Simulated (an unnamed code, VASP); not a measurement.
# LiPtGa2 at 2 levels of theory: results, times and hardware

The system is a crystal of composition LiPtGa2. A relaxation of cell and atoms at the r²SCAN level (4 atoms, 14×14×14 k mesh) finished in 2.2 min in the unnamed code, on 1 thread of an Arm Neoverse V1.

Starting cell: 4 atoms, space group Fm-3m, edges of 4.367 Å, angles of 60°, 14.72 Å³ per atom. Relaxation of cell and atoms, computed with the unnamed code. Settings: plane waves to 500 eV with PAW; a 14×14×14 k mesh; no spin polarisation. r²SCAN took 2.2 min on 1 thread of an Arm Neoverse V1. Result: relaxed volume 14.21 Å³/atom, no gap.

Another cell: 4 atoms, space group Fm-3m, edges of 4.282 Å, angles of 60°, 13.87 Å³ per atom. Single point with field gradients, computed with VASP 6.6.1. Settings: plane waves to 650 eV with PAW (Ga_d, Li_sv, Pt); a 12×12×12 k mesh; no spin polarisation; PBE with 1 MPI rank on an AMD EPYC 9R14 (Zen 4). Result: no gap, pressure 7.2 GPa.

The r²SCAN run was launched with `dft run input.yaml --threads 1 --pin off --max-ram 2560MiB --backend cpu --events-out ev --progress --plain --runs-dir out`.

Times are wall-clock times, each measured once on a host shared with other jobs, which makes it rough. The times of the unnamed code are those of a development build of December 2026. Results belong to these settings; their convergence is not shown here.
